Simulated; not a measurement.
# What PBE and r²SCAN cost for KSb2

The system is a crystal of composition KSb2. A relaxation of cell and atoms at the r²SCAN level (6 atoms, 4×4×4 k mesh) finished in 2.2 min, on 1 thread of an Arm Neoverse V2.

Starting cell: 6 atoms, space group Pn-3m, edges of 6.129 Å, angles of 90°, 38.36 Å³ per atom. Relaxations of cell and atoms, run with an electronic-structure code. Settings: a 4×4×4 k mesh; no spin polarisation. Each run used 1 thread of an Arm Neoverse V2.

| Method | Basis | Relaxed volume (Å³/atom) | Gap (eV) | Wall time |
| --- | --- | --- | --- | --- |
| PBE | PAW, 420 eV | 68.74 | none | 80 s |
| r²SCAN | PAW, 500 eV | 65.88 | none | 2.2 min |

No cost ratio is given, since the runs differ in settings.

The r²SCAN run was launched with `dft run input.yaml --threads 1 --pin off --max-ram 3072MiB --backend cpu --events-out ev --progress --plain --runs-dir out`.

Each time is the wall time of a single run on a host shared with other jobs, which makes it rough. The times of the program are those of a development build of December 2026. The results hold for the settings shown, and need not be converged.
